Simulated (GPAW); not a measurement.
# The cost of calculations on Rb3

The system is a slab of composition Rb3. A run at the r²SCAN-D3(BJ) level (3 atoms, 6×6×1 k mesh) took 3.0 min in GPAW, on 1 thread of an Arm Neoverse V2. Every run below took under five minutes.

Cell: 3 atoms, edges of 4.992, 4.992 and 23.357 Å, angles of 90°, 90° and 113.7°. Single points with forces, run with GPAW 26.7.0. Settings: plane waves to 450 eV with PAW; a 6×6×1 k mesh; no spin polarisation. Hardware for each run: 1 thread of an Arm Neoverse V2.

| Method | Gap (eV) | Largest force (eV/Å) | Wall time |
| --- | --- | --- | --- |
| PBE | none | 0.025 | 50 s |
| PBEsol | none | 0.043 | 50 s |
| r²SCAN-D3(BJ) | none | 0.023 | 3.0 min |

No ratio to PBE is drawn for r²SCAN-D3(BJ), since the runs differ in settings.

The r²SCAN-D3(BJ) run was launched with `OMP_NUM_THREADS=1 python run.py`.

Times are wall-clock times, each measured once on a shared host, where other jobs can slow it. The results hold for the settings shown, and need not be converged.
